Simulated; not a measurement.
How long does full CI take for BeAl?

BeAl has 2 atoms, and is taken here as neutral and with spin multiplicity 2. A run at the full CI/aug-cc-pVDZ level (50 basis functions) needed 2.0 min, on 1 thread of an AMD EPYC 7B13 (Zen 3). Every run below took under five minutes.

Neighbour distances: Be–Al 2.41 Å. The geometry need not be a minimum. Single points, run with an electronic-structure code. Hardware for each run: 1 thread of an AMD EPYC 7B13 (Zen 3).

Method    Basis                       Energy (hartree)  Correlation energy (hartree)  Wall time  Notes
PBE       aug-cc-pVDZ (50 functions)  −256.88523        –                             3.4 s      unrestricted
revPBE    aug-cc-pVDZ (50 functions)  −257.00341        –                             3.6 s      unrestricted
r²SCAN    aug-cc-pVDZ (50 functions)  −257.00889        –                             11 s       unrestricted
HF        aug-cc-pVDZ (50 functions)  −256.46048        –                             3.0 s      unrestricted
B3LYP     aug-cc-pVDZ (50 functions)  −257.07731        –                             4.5 s      unrestricted
PBE0      aug-cc-pVDZ (50 functions)  −256.91023        –                             3.4 s      unrestricted
ωB97M-V   aug-cc-pVDZ (50 functions)  −257.02485        –                             9.0 s      unrestricted
B2PLYP    aug-cc-pVDZ (50 functions)  −256.90795        –                             7.0 s      6 frozen orbitals; unrestricted
MP2       6-31G (22 functions)        −256.46707        −0.05273                      0.42 s     6 frozen orbitals; restricted open-shell; no search from other starts; also forces
RPA@PBE   aug-cc-pVDZ (50 functions)  −256.61959        −0.18577                      6.5 s      6 frozen orbitals; unrestricted
CCSD(T)   aug-cc-pVDZ (50 functions)  −256.55450        −0.11302                      4.7 s      6 frozen orbitals; restricted open-shell
CCSDT(Q)  aug-cc-pVDZ (50 functions)  −256.55670        −0.11523                      18 s       6 frozen orbitals; restricted open-shell
full CI   aug-cc-pVDZ (50 functions)  −256.55679        –                             2.0 min    6 frozen orbitals; restricted open-shell

No ratio to PBE/aug-cc-pVDZ is drawn for the higher levels, because of different settings or searches for a lower state. ⟨S²⟩ of the unrestricted determinant reaches 1.35, against 0.75 for a pure spin state. CCSDT(Q)/aug-cc-pVDZ lies 2.20 millihartree below CCSD(T)/aug-cc-pVDZ. A busy host probably lengthened the run of HF/aug-cc-pVDZ.

Another geometry was used too. No bond of normal length joins Al and Be, which come within 3.40 Å. The geometry need not be a minimum. Single points, computed with an electronic-structure code. Settings: aug-cc-pVDZ (50 functions). Each one ran with 1 thread of an AMD EPYC 7B13 (Zen 3).

Method          Energy (hartree)  Wall time  Notes
PBE             −256.86660        5.5 s      unrestricted
SC-NEVPT2(3,3)  −256.51029        3.5 s      frozen core; restricted open-shell

No ratio is drawn from the two times, since the runs differ in settings.

The full CI/aug-cc-pVDZ run was launched with:
    dft run in.yaml --threads 1 --pin off --events-out ev --progress --plain --max-ram 2393MiB

Times are wall-clock times, each measured once on a host shared with other jobs, which makes it rough. The program was a development build of December 2026, and later builds may differ in speed. Unless noted, its times include a search for a lower state from other starts. The results hold for the settings shown, and need not be converged.
